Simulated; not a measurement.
# How long does r²SCAN take for C3H4Be?

C3H4Be has 8 atoms, and is taken here as neutral and with spin multiplicity 1. A run at the r²SCAN-D4/def2-SVP level (71 basis functions) took 1.7 s, on 1 thread of an Arm Neoverse V2. Every run below took under ten seconds.

Neighbour distances: C–C 1.37 to 1.71 Å, Be–C 1.70 to 1.71 Å, C–H 1.07 to 1.08 Å, Be–H 1.27 Å. Single points, run with an electronic-structure code. Each run used 1 thread of an Arm Neoverse V2.
- r²SCAN-D4 (def2-SVP, 71 functions; no search from other starts): 1.7 s; energy −131.15454 hartree
- HF (STO-3G, 24 functions): 0.10 s; energy −128.84162 hartree

No cost ratio is given, since the runs differ in settings.

The r²SCAN-D4/def2-SVP run was launched with `dft run input.yaml --threads 1 --pin off --max-ram 2610MiB --events-out events.jsonl --progress --plain --runs-dir runs`.

Each time is the wall time of a single run on a shared host, where other jobs can slow it. The times of the program are those of a development build of December 2026. Unless noted, its times include a search for a lower state from other starts. Results belong to these settings; their convergence is not shown here.
